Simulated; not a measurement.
The cost of calculations on Y2PdO4

The system is a crystal of composition Y2PdO4. A run at the r²SCAN level (7 atoms, 12×12×12 k mesh) needed 64 s, on 1 thread of an Arm Neoverse V2. Every run below took under five minutes.

Cell: 7 atoms, space group I4/mmm, edges of 6.510 Å, angles of 144.5°, 144.5° and 51.1°, 13.21 Å³ per atom. Single points with forces and stress, computed with an electronic-structure code. Settings: a 12×12×12 k mesh; no spin polarisation. Hardware for each run: 1 thread of an Arm Neoverse V2.

Method  Basis        Gap (eV)  Pressure (GPa)  Largest force (eV/Å)  Wall time  Notes
PBE     PAW, 420 eV  none      0.0             0.002                 2.5 min    also bands on a path, DOS, Bader charges, populations and fields on a grid
r²SCAN  PAW, 500 eV  none      −3.3            0.073                 64 s

No cost ratio is given, since the runs differ in settings.

The r²SCAN run was launched with:
    dft run input.yaml --threads 1 --pin off --max-ram 2560MiB --backend cpu --events-out ev --progress --plain --runs-dir out

Times are wall-clock times, each measured once on a shared host, where other jobs can slow it. The program was a development build of December 2026, and later builds may differ in speed. The results hold for the settings shown, and need not be converged.
